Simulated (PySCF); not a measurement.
# Timings for C5H10OSi: CAM-B3LYP and PBE0

C5H10OSi (SMILES C=CC=CO[SiH2]C) has 17 atoms, and is taken here as neutral and with spin multiplicity 1. An NMR calculation at the PBE0/pcSseg-1 level (176 basis functions) finished in 16 s in PySCF, on 1 thread of an Arm Neoverse V2. Every run below took under a minute.

Neighbour distances include: Si–O 1.69 Å, Si–C 1.86 Å, C–O 1.34 Å, C–C 1.34 to 1.45 Å. NMR calculations, computed with PySCF 2.14.0 (with in-house routines). Settings: pcSseg-1 (176 functions); density fitting. Hardware for each run: 1 thread of an Arm Neoverse V2.
- CAM-B3LYP: 22 s; mean C shielding 74.0 ppm, mean H shielding 27.35 ppm, HOMO–LUMO gap 7.92 eV
- PBE0 (continuum solvent, water): 16 s; mean C shielding 78.3 ppm, mean H shielding 27.11 ppm, HOMO–LUMO gap 5.63 eV

No ratio is drawn from the two times, since the runs differ in settings.

Each time is the wall time of a single run on a host shared with other jobs, which makes it rough. The results hold for the settings shown, and need not be converged.
